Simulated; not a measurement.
# How long does HSE06 take for Hf31AlO63?

The system is a supercell of composition Hf31AlO63 with a charge of +1 per cell. A run at the HSE06 level (95 atoms, 1×1×1 k mesh) needed 19 s, on one NVIDIA H100 GPU and 4 threads of an AMD EPYC 7R13 (Zen 3). Every run below took under a minute.

Cell: 95 atoms, edges of 10.323, 10.425 and 10.705 Å, angles of 90°, 99.7° and 90°, 11.96 Å³ per atom. Single points with forces, run with an electronic-structure code. Settings: no spin polarisation. Each run used one NVIDIA H100 GPU and 4 threads of an AMD EPYC 7R13 (Zen 3).
- PBE (plane waves to 420 eV with PAW (an earlier set); 1×1×1 shifted mesh): 2.6 s; gap 3.76 eV, largest force 0.029 eV/Å
- r²SCAN (plane waves to 500 eV with PAW (an earlier set); 1×1×1 mesh): 2.7 s; gap 4.06 eV, largest force 0.200 eV/Å
- HSE06 (plane waves to 420 eV with PAW (an earlier set); 1×1×1 mesh): 19 s; gap 5.12 eV, largest force 0.315 eV/Å

No ratio to PBE is drawn for r²SCAN or HSE06, since the runs differ in settings.

Each time is the wall time of a single run on a shared host, where other jobs can slow it. Other jobs may have used the GPU too. The program was a development build of December 2026, and later builds may differ in speed. Gaps lie between the cell's highest filled and lowest empty level on the k mesh. The results hold for the settings shown, and need not be converged.
